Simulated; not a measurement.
CH3Cl3Sn: results and run times by method

CH3Cl3Sn has 8 atoms, and is taken here with a charge of +1 and with spin multiplicity 2. A run at the CCSD(T)/def2-SVP level (109 basis functions) took 3.8 min, on 1 thread of an Intel Xeon 6975P-C (Granite Rapids). Every run below took under five minutes.

Neighbour distances: Sn–Cl 2.31 Å, Sn–C 2.11 Å, C–H 1.09 Å. Single points, computed with an electronic-structure code. Settings: def2-SVP (109 functions); unrestricted; core potential. Each one ran with 1 thread of an Intel Xeon 6975P-C (Granite Rapids).

Method   Energy (hartree)  Correlation energy (hartree)  Wall time  Notes
BLYP     −1634.00874       –                             31 s
PBE      −1633.47562       –                             37 s
r²SCAN   −1634.06679       –                             1.7 min
HF       −1630.74549       –                             35 s
B3LYP    −1634.20058       –                             51 s
PBE0     −1633.59018       –                             47 s
ωB97M-V  −1633.93919       –                             3.9 min
B2PLYP   −1633.31737       –                             39 s       20 frozen orbitals
MP2      −1631.36488       −0.61939                      50 s       20 frozen orbitals
CCSD(T)  −1631.45313       −0.70764                      3.8 min    20 frozen orbitals

No ratio to PBE is drawn for the higher levels, because of different settings or searches for a lower state. MP2 gives 88 % of the correlation energy of CCSD(T). The T1 diagnostic reaches 0.073, so coupled cluster is less dependable here than usual.

The CCSD(T) run was launched with:
    dft run job.yaml --threads 1 --pin off --max-ram 3480MiB --events-out events.jsonl --progress --plain --runs-dir runs

Times are wall-clock times, each measured once on a host shared with other jobs, which makes it rough. The times of the program are those of a development build of December 2026. Unless noted, its times include a search for a lower state from other starts. Results belong to these settings; their convergence is not shown here.
